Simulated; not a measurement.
# What PBE and HSE06 cost for ZnSi23O48

The system is a supercell of composition ZnSi23O48 with a charge of −1 per cell. A run at the HSE06 level (72 atoms, 1×1×1 shifted k mesh) finished in 11 min, on 7 threads of an Arm Neoverse V2.

Cell: 72 atoms, edges of 9.902, 9.902 and 10.886 Å, angles of 90°, 90° and 120°, 12.84 Å³ per atom. Single points with forces, populations and analysis of states, computed with an electronic-structure code. Settings: a 1×1×1 shifted k mesh; spin-polarised; symmetry off.

| Method | Basis | Gap (eV) | Largest force (eV/Å) | Net moment (μB) | Wall time | Hardware |
| --- | --- | --- | --- | --- | --- | --- |
| LDA | PAW, 420 eV | 0.18 | 0.287 | 1.00 | 5.0 s | 1 × NVIDIA H100 + 4 threads, AMD EPYC 7R13 (Zen 3) |
| PBE | PAW, 420 eV | 0.27 | 0.202 | 1.00 | 4.9 s | 1 × NVIDIA H100 + 4 threads, AMD EPYC 7R13 (Zen 3) |
| r²SCAN | PAW, 500 eV | 0.45 | 0.303 | 1.00 | 9.4 s | 1 × NVIDIA H100 + 4 threads, AMD EPYC 7R13 (Zen 3) |
| HSE06 | PAW, 420 eV | 1.26 | 0.412 | 1.00 | 11 min | 7 threads, Arm Neoverse V2 |
| PBE0 | PAW, 420 eV | 2.00 | 0.406 | 1.00 | 41 s | 1 × NVIDIA H100 + 4 threads, AMD EPYC 7R13 (Zen 3) |

No ratio to PBE is drawn for r²SCAN, HSE06 or PBE0, because of different hardware or settings or searches for a lower state. From PBE to HSE06 the gap goes from 0.27 to 1.26 eV.

The PBE0 run was launched with `dft run in.yaml --threads 4 --pin off --max-ram 42750MiB --runs-dir r --events-out ev --progress --plain --backend cuda --devices 0, --max-vram 37GiB`.

Each time is the wall time of a single run on a shared host, where other jobs can slow it. Other jobs may have used the GPU too. The times of the program are those of a development build of December 2026. With spin, its times can include a search for a lower state. Gaps lie between the cell's highest filled and lowest empty level on the k mesh. The 1×1×1 mesh is coarse, and a denser one would cost more. The results hold for the settings shown, and need not be converged.
